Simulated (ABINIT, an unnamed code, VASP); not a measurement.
# The cost of calculations on H

The system is a crystal of composition H.

Cell: 2 atoms, space group I4/mmm, edges of 3.156 Å, angles of 115.2°, 115.2° and 98.6°, 11.78 Å³ per atom. Single points with forces and stress, computed with the unnamed code. Settings: no spin polarisation.

| Method | Basis | k mesh | Gap (eV) | Pressure (GPa) | Largest force (eV/Å) | Wall time | Hardware | Notes |
| --- | --- | --- | --- | --- | --- | --- | --- | --- |
| PBE | PAW, 420 eV | 8×8×8 | 8.94 | 0.9 | 0.276 | 0.26 s | 4 threads, Intel Xeon Platinum 8488C (Sapphire Rapids) |  |
| r²SCAN | PAW, 500 eV | 8×8×8 | 9.65 | 0.2 | 0.008 | 1.3 s | 1 thread, Arm Neoverse V1 |  |
| r²SCANh-D3(BJ) | PAW, 500 eV | 6×6×6 | 10.46 | 0.0 | 0.039 | 6.2 s | 2 threads, Arm Neoverse V1 | also fields on a grid |

No ratio to PBE is drawn for r²SCAN or r²SCANh-D3(BJ), since the runs differ in hardware and settings.

Another cell: 2 atoms, space group I4/mmm, edges of 3.238 Å, angles of 115.2°, 115.2° and 98.6°, 12.72 Å³ per atom. Single points, run with ABINIT 10.8.3 (patched build). Settings: plane waves to 844 eV with PseudoDojo NC SR LDA v0.4 stringent; an 8×8×8 k mesh; no spin polarisation. Each run used 1 thread of an Arm Neoverse V1.

| Method | Gap (eV) | Largest force (eV/Å) | Notes |
| --- | --- | --- | --- |
| LDA | 8.27 | 0.241 | also forces and stress |
| G₀W₀@LDA | 14.67 | – | 53 bands; screening to 177 eV; Hybertsen-Louie plasmon pole |

The 14.67 eV of G₀W₀@LDA is a quasiparticle gap; its starting point has 8.27 eV.

Another cell: 2 atoms, space group I4/mmm, edges of 3.413 Å, angles of 116.3°, 116.3° and 96.6°, 14.75 Å³ per atom. Single point, computed with the unnamed code. Settings: plane waves to 980 eV with norm-conserving potentials; a 4×4×4 k mesh; no spin polarisation. RPA@PBE (response to 411 eV, extrapolated) took 18 s on one NVIDIA H100 GPU and 4 threads of an AMD EPYC 7R13 (Zen 3). Result: correlation energy −1.123 eV/atom.

Starting cell: 2 atoms, space group I4/mmm, edges of 3.156 Å, angles of 115.2°, 115.2° and 98.6°, 11.78 Å³ per atom. Relaxations of cell and atoms, computed with VASP 6.6.1. Settings: plane waves to 600 eV with PAW (H); an 11×11×11 k mesh; no spin polarisation. Each one ran with 1 MPI rank on an Intel Xeon 6975P-C (Granite Rapids).

| Method | Relaxed volume (Å³/atom) | Gap (eV) |
| --- | --- | --- |
| PBE-D4 | 11.80 | 8.97 |
| r²SCAN | 12.94 | 9.98 |

The cell relaxes to 12.94 Å³ per atom with r²SCAN, against 11.80 with PBE-D4.

The G₀W₀@LDA run was launched with `abinit run.abi > log 2>&1`.

Times are wall-clock times, each measured once on a shared host, where other jobs can slow it. Other jobs may have used the GPU too. The times of the unnamed code are those of a development build of December 2026. Gaps are read on the k mesh, which can miss the band edges. Results belong to these settings; their convergence is not shown here.
